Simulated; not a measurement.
SiH3OCl3 at 12 levels of theory: results, times and hardware

SiH3OCl3 has 8 atoms, and is taken here as neutral and with spin multiplicity 1. A run at the CCSD(T)/def2-TZVPP level (241 basis functions) finished in 59 s, on 8 threads of an Arm Neoverse V2.

Neighbour distances: Si–Cl 2.02 to 2.04 Å, Si–H 1.47 Å, O–H 0.96 Å. No bond of normal length joins SiHCl3 and H2O, which come within 2.88 Å. The geometry need not be a minimum. Single points, computed with an electronic-structure code. Hardware for each run: 8 threads of an Arm Neoverse V2.

Method     Basis                       Energy (hartree)  Correlation energy (hartree)  HOMO–LUMO gap (eV)  Wall time  Notes
BLYP-D4    def2-TZVPP (241 functions)  −1747.35399       –                             –                   1.0 s
PBE-D4     def2-TZVPP (241 functions)  −1746.57974       –                             –                   1.0 s
B97M-V     def2-TZVPP (241 functions)  −1746.91433       –                             –                   3.8 s
r²SCAN-D4  def2-TZVPP (241 functions)  −1747.21792       –                             –                   1.9 s
HF         STO-3G (44 functions)       −1725.04163       –                             –                   0.10 s
B3LYP-D4   def2-TZVPP (241 functions)  −1747.44567       –                             –                   1.4 s
PBE0-D4    def2-TZVPP (241 functions)  −1746.71961       –                             8.55                1.7 s
ωB97M-V    def2-TZVPP (241 functions)  −1747.25803       –                             –                   4.0 s
B2PLYP     def2-TZVPP (241 functions)  −1746.81003       –                             –                   2.5 s      21 frozen orbitals
MP2        def2-QZVPP (427 functions)  −1745.37720       −1.03797                      –                   7.5 s      21 frozen orbitals
RPA@PBE    def2-TZVPP (241 functions)  −1745.76251       −1.53593                      –                   2.2 s      21 frozen orbitals
CCSD(T)    def2-TZVPP (241 functions)  −1745.33223       −1.04421                      –                   59 s       21 frozen orbitals

On like hardware and at like settings, B2PLYP/def2-TZVPP took about 2.5 times as long as PBE-D4/def2-TZVPP, RPA@PBE/def2-TZVPP about 2.2 times and CCSD(T)/def2-TZVPP about 59 times. No ratio to PBE-D4/def2-TZVPP is drawn for MP2/def2-QZVPP, since the runs differ in settings.

The CCSD(T)/def2-TZVPP run was launched with:
    dft run in.yaml --threads 8 --pin off --events-out ev --progress --plain --max-ram 19148MiB

Times are wall-clock times, each measured once on a shared host, where other jobs can slow it. The program was a development build of December 2026, and later builds may differ in speed. Unless noted, its times include a search for a lower state from other starts. Results belong to these settings; their convergence is not shown here.
